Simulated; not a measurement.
# GeSi2H8O at 2 levels of theory: results, times and hardware

GeSi2H8O (SMILES [SiH3]O[SiH2][GeH3]) has 12 atoms, and is taken here as neutral and with spin multiplicity 3, which need not be its ground state. A run at the PBE0/def2-TZVPD level (252 basis functions) needed 56 s, on 2 threads of an Intel Xeon Platinum 8259CL (Cascade Lake). Every run below took under a minute.

Neighbour distances: Ge–Si 2.39 Å, Si–O 1.66 Å, Ge–H 1.54 Å, Si–H 1.49 Å. Single point, computed with an electronic-structure code. Settings: def2-TZVPD (252 functions); unrestricted. PBE0 took 56 s on 2 threads of an Intel Xeon Platinum 8259CL (Cascade Lake). Result: energy −2735.34885 hartree.

Another geometry was used too. Neighbour distances: Ge–Si 2.33 Å, Si–O 1.62 Å, Ge–H 1.50 Å, Si–H 1.46 Å. Single point, run with an electronic-structure code. Settings: def2-SVP (122 functions); unrestricted; no search from other starts. r²SCAN-D4 took 6.3 s on 2 threads of an Intel Xeon Platinum 8259CL (Cascade Lake). Result: energy −2735.26406 hartree.

The PBE0/def2-TZVPD run was launched with `dft run input.yaml --threads 2 --pin off --max-ram 4350MiB --events-out events.jsonl --progress --plain --runs-dir runs`.

Times are wall-clock times, each measured once on a shared host, where other jobs can slow it. The times of the program are those of a development build of December 2026. Unless noted, its times include a search for a lower state from other starts. Results belong to these settings; their convergence is not shown here.
